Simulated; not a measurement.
# The cost of calculations on Si6H

Si6H has 7 atoms, and is taken here as neutral and with spin multiplicity 2. A run at the CCSD(T)/def2-SVP level (113 basis functions) took 14 s, on 4 threads of an Arm Neoverse V2, building on an earlier run. Every run below took under a minute.

Neighbour distances: Si–Si 2.27 to 2.61 Å, Si–H 1.52 Å. Single points, run with an electronic-structure code. Settings: unrestricted; no search from other starts; started from an earlier run. Each run used 4 threads of an Arm Neoverse V2.
- LDA (def2-TZVP, 228 functions): 2.4 s; energy −1730.63273 hartree
- PBE-D4 (def2-TZVP, 228 functions; also forces): 5.5 s; energy −1736.67120 hartree, dipole 0.82 D
- r²SCAN-D4 (def2-TZVP, 228 functions): 14 s; energy −1737.36016 hartree
- BHLYP-D4 (def2-TZVP, 228 functions): 12 s; energy −1737.48285 hartree
- PBE0-D4 (def2-TZVP, 228 functions): 15 s; energy −1736.79895 hartree
- CCSD(T) (def2-SVP, 113 functions; 30 frozen orbitals): 14 s; energy −1734.07484 hartree, correlation energy −0.63969 hartree

No ratio to PBE-D4/def2-TZVP is drawn for the higher levels, since the runs differ in settings. ⟨S²⟩ of the unrestricted determinant reaches 1.08, against 0.75 for a pure spin state. The T1 diagnostic reaches 0.046, so coupled cluster is less dependable here than usual.

The CCSD(T)/def2-SVP run was launched with `dft run in.yaml --threads 4 --pin off --events-out ev --progress --plain --max-ram 4787MiB`.

Times are wall-clock times, each measured once on a shared host, where other jobs can slow it. The times of the program are those of a development build of December 2026. Results belong to these settings; their convergence is not shown here.
